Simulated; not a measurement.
# Mo32CS63: results and run times by method

The system is a supercell of composition Mo32CS63 with a charge of −2 per cell. A run at the HSE06 level (96 atoms, 1×1×1 shifted k mesh) took 40 s, on one NVIDIA H100 GPU and 4 threads of an AMD EPYC 7R13 (Zen 3), building on an earlier run. Every run below took under a minute.

Cell: 96 atoms, edges of 12.489, 12.489 and 12.083 Å, angles of 90°, 90° and 120°, 17.00 Å³ per atom. Single points with forces, run with an electronic-structure code. Settings: no spin polarisation. Hardware for each run: one NVIDIA H100 GPU and 4 threads of an AMD EPYC 7R13 (Zen 3).

| Method | Basis | k mesh | Gap (eV) | Largest force (eV/Å) | Wall time | Notes |
| --- | --- | --- | --- | --- | --- | --- |
| PBE | PAW (an earlier set), 420 eV | 2×2×2 shifted | 0.37 | 0.139 | 15 s | started from an earlier run; also populations and analysis of states |
| r²SCAN | PAW (an earlier set), 500 eV | 1×1×1 shifted | 0.45 | 0.228 | 4.1 s |  |
| HSE06 | PAW (an earlier set), 420 eV | 1×1×1 shifted | 0.75 | 0.581 | 40 s | started from an earlier run; also populations and analysis of states |

No ratio to PBE is drawn for r²SCAN or HSE06, since the runs differ in settings.

Times are wall-clock times, each measured once on a host shared with other jobs, which makes it rough. Other jobs may have used the GPU too. The program was a development build of December 2026, and later builds may differ in speed. Gaps lie between the cell's highest filled and lowest empty level on the k mesh. The results hold for the settings shown, and need not be converged.
